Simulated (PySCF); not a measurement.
# YbP5 at 4 levels of theory: results, times and hardware

YbP5 has 6 atoms, and is taken here with a charge of +2 and with spin multiplicity 1. A run at the TPSSh level (123 basis functions) needed 11 s in PySCF, on 2 threads of an Arm Neoverse V1, building on an earlier run. Every run below took under a minute.

Neighbour distances: Yb–P 2.86 Å, P–P 2.16 Å. Single points with forces, computed with PySCF 2.14.0. Settings: Yb lcecp-1-SVP with ECP59, P def2-SVP (123 functions); density fitting; 13 f electrons in the core, outside the multiplicity; started from an earlier run. Each one ran with 2 threads of an Arm Neoverse V1.

| Method | Energy (hartree) | HOMO–LUMO gap (eV) | Wall time |
| --- | --- | --- | --- |
| BLYP | −1745.01971 | 1.15 | 9.3 s |
| BP86 | −1745.27759 | 1.17 | 9.4 s |
| M06-L | −1745.05691 | 1.41 | 13 s |
| TPSSh | −1745.12089 | 1.97 | 11 s |

No ratio to BLYP is drawn for M06-L or TPSSh, because of a start from an earlier run.

The TPSSh run was launched with `OMP_NUM_THREADS=2 python run.py`.

Times are wall-clock times, each measured once on a host shared with other jobs, which makes it rough. The results hold for the settings shown, and need not be converged.
